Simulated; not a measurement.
# How long does r²SCAN take for RbCu2Se2O10?

The system is a crystal of composition RbCu2Se2O10. A run at the r²SCAN level (15 atoms, 7×7×5 k mesh) took 5.1 min, on 1 thread of an Arm Neoverse V1. Every run below took under ten minutes.

Cell: 15 atoms, space group C2/m, edges of 5.814, 5.814 and 8.903 Å, angles of 114.9°, 114.9° and 65°, 15.76 Å³ per atom. Single points with forces, stress, populations and field gradients, run with an electronic-structure code. Settings: no spin polarisation. Hardware for each run: 1 thread of an Arm Neoverse V1.
- PBE (plane waves to 420 eV with PAW; 6×6×4 mesh): 1.7 min; no gap, pressure −0.3 GPa, largest force 0.395 eV/Å
- r²SCAN (plane waves to 500 eV with PAW; 7×7×5 mesh; also fields on a grid): 5.1 min; no gap, pressure −5.3 GPa, largest force 1.210 eV/Å

No ratio is drawn from the two times, since the runs differ in settings.

The r²SCAN run was launched with `dft run input.yaml --threads 1 --pin off --max-ram 2560MiB --backend cpu --events-out ev --progress --plain --runs-dir out`.

Each time is the wall time of a single run on a host shared with other jobs, which makes it rough. The times of the program are those of a development build of December 2026. The results hold for the settings shown, and need not be converged.
